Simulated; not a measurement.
What PBE and PBE0 cost for Ge2NH7

Ge2NH7 has 10 atoms, and is taken here as neutral and with spin multiplicity 3, which need not be its ground state. A run at the PBE0-D4/def2-TZVP level (169 basis functions) took 7.5 s, on 4 threads of an Intel Xeon at 2.5 GHz.

Neighbour distances: Ge–N 1.83 to 1.84 Å, Ge–H 1.54 to 1.55 Å, N–H 1.02 Å. Single points, computed with an electronic-structure code. Settings: def2-TZVP (169 functions); unrestricted; no search from other starts. Each run used 4 threads of an Intel Xeon at 2.5 GHz.

Method     Energy (hartree)  Wall time  Notes
PBE-D4     −4212.10119       4.0 s      started from an earlier run
B97M-V     −4212.02334       14 s
r²SCAN-D4  −4212.75600       8.0 s      started from an earlier run
PBE0-D4    −4212.21218       7.5 s

At the same numerical settings on the same kind of machine, PBE0-D4 took about 0.56 times as long as B97M-V. A ratio under one can come from fewer iterations or a quieter host.

The PBE0-D4 run was launched with:
    dft run in.yaml --threads 4 --pin off --events-out ev --progress --plain --max-ram 3916MiB

Times are wall-clock times, each measured once on a host shared with other jobs, which makes it rough. The times of the program are those of a development build of December 2026. Results belong to these settings; their convergence is not shown here.
